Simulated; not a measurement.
# CdGe62Si: results and run times by method

The system is a supercell of composition CdGe62Si with a charge of −2 per cell. A run at the r²SCAN level (64 atoms, 2×2×2 shifted k mesh) took 2.6 min, on 16 threads of an Arm Neoverse V2. Every run below took under five minutes.

Starting cell: 64 atoms, edges of 11.351 Å, angles of 90°, 22.85 Å³ per atom. Relaxation of the atoms, run with an electronic-structure code. Further output: field gradients. Settings: plane waves to 420 eV with PAW; a 2×2×2 shifted k mesh; no spin polarisation. PBEsol took 4.0 min on 8 threads of an Intel Xeon Platinum 8488C (Sapphire Rapids). Result: gap 0.30 eV.

Cell: 64 atoms, edges of 11.351 Å, angles of 90°, 22.85 Å³ per atom. Its atoms' positions may differ from those above. Single point with forces, computed with an electronic-structure code. Settings: plane waves to 500 eV with PAW; a 2×2×2 shifted k mesh; no spin polarisation. r²SCAN took 2.6 min on 16 threads of an Arm Neoverse V2. Result: gap 0.62 eV, largest force 0.121 eV/Å.

The r²SCAN run was launched with `dft run input.yaml --threads 16 --pin off --max-ram 24576MiB --backend cpu --events-out ev --progress --plain --runs-dir out`.

Times are wall-clock times, each measured once on a host shared with other jobs, which makes it rough. The program was a development build of December 2026, and later builds may differ in speed. Gaps lie between the cell's highest filled and lowest empty level on the k mesh. Results belong to these settings; their convergence is not shown here.
